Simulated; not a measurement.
# How long does PBE0 take for CH6B?

CH6B has 8 atoms, and is taken here as neutral and with spin multiplicity 2. A geometry optimisation at the PBE0-D4/def2-TZVP level (98 basis functions) took 6.6 s, on 4 threads of an AMD EPYC 7B13 (Zen 3). Every run below took under a minute.

Neighbour distances at the start: B–C 1.56 Å, C–H 1.10 to 1.11 Å, B–H 1.20 Å. No bond of normal length joins CH5B and H, which come within 1.86 Å. Geometry optimisation, run with an electronic-structure code. Settings: def2-SVP (58 functions); unrestricted. B3LYP-D4 took 22 s on 1 thread of an Arm Neoverse V1. Result: energy −66.40244 hartree, dipole 0.77 D.

Neighbour distances at the start: B–C 1.55 Å, C–H 1.09 to 1.11 Å, B–H 1.20 Å. No bond of normal length joins CH5B and H, which come within 1.87 Å. Geometry optimisation, computed with an electronic-structure code. Settings: def2-TZVP (98 functions); unrestricted. PBE0-D4 took 6.6 s on 4 threads of an AMD EPYC 7B13 (Zen 3). Result: energy −66.36977 hartree, dipole 0.72 D.

The PBE0-D4/def2-TZVP run was launched with `dft run input.yaml --threads 4 --pin off --max-ram 5120MiB --backend cpu --events-out ev --progress --plain --runs-dir out`.

Each time is the wall time of a single run on a shared host, where other jobs can slow it. The times of the program are those of a development build of December 2026. Unless noted, its times include a search for a lower state from other starts. The results hold for the settings shown, and need not be converged.
